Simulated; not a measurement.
Timings for GeH3SCl3: HF and r²SCAN

GeH3SCl3 has 8 atoms, and is taken here as neutral and with spin multiplicity 1. A geometry optimisation at the r²SCAN-D4/def2-SVP level (119 basis functions) took 82 s, on 4 threads of an Intel Xeon Platinum 8259CL (Cascade Lake).

Neighbour distances at the start: Ge–Cl 2.14 to 2.16 Å, Ge–H 1.54 Å, S–H 1.35 to 1.38 Å. No bond of normal length joins GeHCl3 and H2S, which come within 1.87 Å. Geometry optimisation, computed with an electronic-structure code. Settings: def2-SVP (119 functions). r²SCAN-D4 took 82 s on 4 threads of an Intel Xeon Platinum 8259CL (Cascade Lake). Result: energy −3856.79202 hartree, dipole 0.80 D.

Neighbour distances at the start: Ge–Cl 2.13 to 2.15 Å, Ge–H 1.53 Å, S–H 1.34 to 1.37 Å. No bond of normal length joins GeHCl3 and H2S, which come within 1.88 Å. Geometry optimisation, computed with an electronic-structure code. Settings: def2-SVP (119 functions). HF took 31 s on 2 threads of an Intel Xeon 6975P-C (Granite Rapids). Result: energy −3852.45348 hartree, dipole 2.36 D.

The r²SCAN-D4 run was launched with:
    dft run input.yaml --threads 4 --pin off --max-ram 5120MiB --backend cpu --events-out ev --progress --plain --runs-dir out

Each time is the wall time of a single run on a host shared with other jobs, which makes it rough. The times of the program are those of a development build of December 2026. Unless noted, its times include a search for a lower state from other starts. Results belong to these settings; their convergence is not shown here.
